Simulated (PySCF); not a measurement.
# C5H7B2NO3 at 2 levels of theory: results, times and hardware

C5H7B2NO3 (SMILES COc1ccc(B(O)O)bn1) has 18 atoms, and is taken here as neutral and with spin multiplicity 1. A run at the PBE0/def2-SVP level (189 basis functions) finished in 11 s in PySCF, on 1 thread of an AMD EPYC 9R45 (Zen 5).

Neighbour distances include: C–O 1.34 to 1.41 Å, C–N 1.32 Å, B–O 1.36 to 1.37 Å, C–C 1.39 to 1.41 Å. Single point, computed with PySCF 2.14.0 (with in-house routines). Settings: def2-SVP (189 functions); density fitting. PBE0 took 11 s on 1 thread of an AMD EPYC 9R45 (Zen 5). Result: energy −523.98507 hartree, HOMO–LUMO gap 4.74 eV, dipole 0.57 D.

The geometry is the same as above. NMR calculation, computed with PySCF 2.14.0 (with in-house routines). Settings: 6-31G* (168 functions); density fitting. KT2 took 30 s on 1 thread of an AMD EPYC 9R45 (Zen 5). Result: mean C shielding 91.8 ppm, mean H shielding 27.78 ppm, HOMO–LUMO gap 2.72 eV.

Each time is the wall time of a single run on a shared host, where other jobs can slow it. The results hold for the settings shown, and need not be converged.
